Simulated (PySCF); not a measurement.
How long does PBE0 take for Si5H12O?

Si5H12O (SMILES [SiH3]O[SiH]([SiH3])[SiH2][SiH3]) has 18 atoms, and is taken here as neutral and with spin multiplicity 1. An NMR calculation at the PBE0/pcSseg-1 level (197 basis functions) took 34 s in PySCF, on 1 thread of an Intel Xeon 6975P-C (Granite Rapids). Every run below took under a minute.

Neighbour distances: Si–Si 2.32 Å, Si–O 1.61 to 1.64 Å, Si–H 1.46 to 1.48 Å. NMR calculations, run with PySCF 2.14.0 (with in-house routines). Settings: density fitting. Each one ran with 1 thread of an Intel Xeon 6975P-C (Granite Rapids).

Method   Basis                         Mean H shielding (ppm)  HOMO–LUMO gap (eV)  Wall time  Notes
LC-ωPBE  ANO-RCC-VDZP (164 functions)  27.72                   11.08               56 s       continuum solvent, dimethylsulfoxide
PBE0     pcSseg-1 (197 functions)      27.55                   6.52                34 s       also field gradients and fields on a grid
X3LYP    pcSseg-1 (197 functions)      27.74                   6.30                25 s       also field gradients

No ratio to LC-ωPBE/ANO-RCC-VDZP is drawn for PBE0/pcSseg-1 or X3LYP/pcSseg-1, since the runs differ in settings.

Each time is the wall time of a single run on a shared host, where other jobs can slow it. Results belong to these settings; their convergence is not shown here.
